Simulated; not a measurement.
# What PBE0 and CCSD(T) cost for LiSiH2F

LiSiH2F has 5 atoms, and is taken here as neutral and with spin multiplicity 1. A run at the CCSD(T)/def2-TZVPP level (120 basis functions) finished in 7.2 s, on 1 thread of an Arm Neoverse V2.

Neighbour distances: Si–F 1.78 Å, Li–Si 2.35 Å, Li–F 1.77 Å, Si–H 1.51 Å. Single points, computed with an electronic-structure code. Each run used 1 thread of an Arm Neoverse V2.
- PBE0 (def2-TZVPD, 118 functions; also forces): 2.2 s; energy −397.91321 hartree, HOMO–LUMO gap 4.19 eV, dipole 5.37 D
- CCSD(T) (def2-TZVPP, 120 functions; 6 frozen orbitals): 7.2 s; energy −397.53879 hartree, correlation energy −0.45973 hartree

No ratio is drawn from the two times, since the runs differ in settings.

The CCSD(T)/def2-TZVPP run was launched with `dft run input.yaml --threads 1 --pin off --max-ram 2610MiB --events-out events.jsonl --progress --plain --runs-dir runs`.

Each time is the wall time of a single run on a shared host, where other jobs can slow it. The times of the program are those of a development build of December 2026. Unless noted, its times include a search for a lower state from other starts. The results hold for the settings shown, and need not be converged.
